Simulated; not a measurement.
# TaGe10Te12 at 4 levels of theory: results, times and hardware

The system is a supercell of composition TaGe10Te12 with a charge of +1 per cell. A run at the HSE06 level (23 atoms, 1×1×1 shifted k mesh) needed 71 s, on 8 threads of an Arm Neoverse V2.

Cell: 23 atoms, edges of 8.454, 8.454 and 10.941 Å, angles of 90°, 90° and 120°, 29.44 Å³ per atom. Single points with forces, run with an electronic-structure code. Settings: a 1×1×1 shifted k mesh; no spin polarisation. Hardware for each run: 8 threads of an Arm Neoverse V2.
- LDA (plane waves to 420 eV with PAW (an earlier set)): 5.1 s; gap 0.76 eV, largest force 0.303 eV/Å
- PBEsol (plane waves to 420 eV with PAW (an earlier set)): 5.1 s; gap 0.77 eV, largest force 0.144 eV/Å
- r²SCAN (plane waves to 500 eV with PAW (an earlier set)): 8.6 s; gap 0.91 eV, largest force 0.219 eV/Å
- HSE06 (plane waves to 420 eV with PAW (an earlier set)): 71 s; largest force 0.280 eV/Å

At the same numerical settings on the same kind of machine, HSE06 took about 14 times as long as LDA. No ratio to LDA is drawn for r²SCAN, since the runs differ in settings. At one k point in this cell, the results of HSE06 may be off.

The HSE06 run was launched with `dft run input.yaml --threads 8 --pin off --max-ram 18841MiB --backend cpu --events-out ev --progress --plain --runs-dir out`.

Times are wall-clock times, each measured once on a shared host, where other jobs can slow it. The times of the program are those of a development build of December 2026. Gaps lie between the cell's highest filled and lowest empty level on the k mesh. The 1×1×1 mesh is coarse, and a denser one would cost more. Results belong to these settings; their convergence is not shown here.
